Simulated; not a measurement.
# The cost of calculations on Rb3Pt

The system is a crystal of composition Rb3Pt. A relaxation of cell and atoms at the r²SCAN level (4 atoms, 12×12×8 k mesh) finished in 4.9 min, on 1 thread of a virtual AMD Turin (Zen 5). Every run below took under ten minutes.

Starting cell: 4 atoms, space group P6/mmm, edges of 5.711, 5.711 and 6.028 Å, angles of 90°, 90° and 120°, 42.57 Å³ per atom. Relaxations of cell and atoms, run with an electronic-structure code. Settings: a 12×12×8 k mesh; no spin polarisation.

| Method | Basis | Relaxed volume (Å³/atom) | Gap (eV) | Wall time | Hardware |
| --- | --- | --- | --- | --- | --- |
| PBE | PAW, 420 eV | 54.48 | none | 91 s | 1 thread, Intel Xeon 6975P-C (Granite Rapids) |
| r²SCAN | PAW, 500 eV | 52.26 | none | 4.9 min | 1 thread, virtual AMD Turin (Zen 5) |

No cost ratio is given, since the runs differ in hardware and settings.

The r²SCAN run was launched with `dft run input.yaml --threads 1 --pin off --max-ram 3072MiB --backend cpu --events-out ev --progress --plain --runs-dir out`.

Each time is the wall time of a single run on a host shared with other jobs, which makes it rough. The times of the program are those of a development build of December 2026. The results hold for the settings shown, and need not be converged.
